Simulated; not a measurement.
# How long does HSE06 take for CdIBr?

The system is a crystal of composition CdIBr. A run at the HSE06 level (6 atoms, 4×4×4 k mesh) took 4.1 min, on 4 threads of an Intel Xeon Platinum 8259CL (Cascade Lake). Every run below took under ten minutes.

Cell: 6 atoms, space group R3m, edges of 13.342 Å, angles of 17.8°, 32.30 Å³ per atom. Single points with forces, stress and bands on a path, run with an electronic-structure code. Settings: no spin polarisation. Each one ran with 4 threads of an Intel Xeon Platinum 8259CL (Cascade Lake).

| Method | Basis | k mesh | Gap (eV) | Pressure (GPa) | Largest force (eV/Å) | Wall time |
| --- | --- | --- | --- | --- | --- | --- |
| PBE | PAW, 420 eV | 8×8×8 | 2.16 | 1.9 | 0.095 | 19 s |
| r²SCAN | PAW, 500 eV | 8×8×8 | 2.73 | 0.9 | 0.008 | 28 s |
| HF | PAW, 420 eV | 4×4×4 | 9.52 | 5.1 | 0.264 | 4.9 min |
| HSE06 | PAW, 420 eV | 4×4×4 | 3.18 | 1.0 | 0.083 | 4.1 min |
| PBE0 | PAW, 420 eV | 4×4×4 | 3.86 | 1.0 | 0.090 | 4.1 min |

With matching settings and hardware, PBE0 took about 0.84 times as long as HF. A ratio under one can come from fewer iterations or a quieter host.

Starting cell: 6 atoms, space group R3m, edges of 13.687 Å, angles of 17.3°, 32.86 Å³ per atom. Relaxation of cell and atoms, computed with an electronic-structure code. Settings: plane waves to 500 eV with PAW; a 6×6×6 k mesh; no spin polarisation. r²SCAN+rVV10 took 4.8 min on 2 threads of an Arm Neoverse V2. Result: relaxed volume 32.33 Å³/atom, gap 2.67 eV.

The HSE06 run was launched with `dft run input.yaml --threads 4 --pin off --max-ram 5529MiB --backend cpu --events-out ev --progress --plain --runs-dir out`.

Times are wall-clock times, each measured once on a host shared with other jobs, which makes it rough. The times of the program are those of a development build of December 2026. Gaps are read on the k mesh, which can miss the band edges. The results hold for the settings shown, and need not be converged.
